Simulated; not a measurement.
# What PBE and HSE06 cost for NbP2

The system is a crystal of composition NbP2. A run at the HSE06 level (6 atoms, 8×8×4 k mesh) finished in 18 min, on 2 threads of an Intel Xeon Platinum 8488C (Sapphire Rapids).

Cell: 6 atoms, space group C2/m, edges of 4.739, 4.739 and 7.567 Å, angles of 117°, 117° and 40.5°, 16.10 Å³ per atom. Single points with forces and stress, computed with an electronic-structure code. Settings: no spin polarisation.

| Method | Basis | k mesh | Gap (eV) | Pressure (GPa) | Largest force (eV/Å) | Wall time | Hardware | Notes |
| --- | --- | --- | --- | --- | --- | --- | --- | --- |
| PBE | PAW, 420 eV | 16×16×8 | none | 0.0 | 0.004 | 46 s | 1 thread, Intel Xeon 6975P-C (Granite Rapids) | also fields on a grid |
| r²SCAN | PAW, 500 eV | 12×12×6 | none | −0.4 | 0.125 | 2.9 min | 1 thread, AMD EPYC 9R45 (Zen 5) | also bands on a path, DOS, Bader charges, populations and fields on a grid |
| HSE06 | PAW, 420 eV | 8×8×4 | none | −4.0 | 0.105 | 18 min | 2 threads, Intel Xeon Platinum 8488C (Sapphire Rapids) | also bands on a path, DOS and populations |

No ratio to PBE is drawn for r²SCAN or HSE06, since the runs differ in hardware and settings.

Starting cell: 6 atoms, space group C2/m, edges of 4.749, 4.749 and 7.579 Å, angles of 117°, 117° and 40.6°, 16.21 Å³ per atom. Relaxations at fixed volume, run with an electronic-structure code. Settings: an 8×8×4 k mesh; no spin polarisation. Hardware for each run: 4 threads of an Arm Neoverse V2.

| Method | Basis | Gap (eV) | Wall time |
| --- | --- | --- | --- |
| BLYP-D3(BJ) | PAW, 420 eV | none | 14 s |
| r²SCAN+rVV10 | PAW, 500 eV | none | 38 s |

No ratio is drawn from the two times, since the runs differ in settings.

The HSE06 run was launched with `dft run input.yaml --threads 2 --pin off --max-ram 5120MiB --backend cpu --events-out ev --progress --plain --runs-dir out`.

Each time is the wall time of a single run on a shared host, where other jobs can slow it. The program was a development build of December 2026, and later builds may differ in speed. Results belong to these settings; their convergence is not shown here.
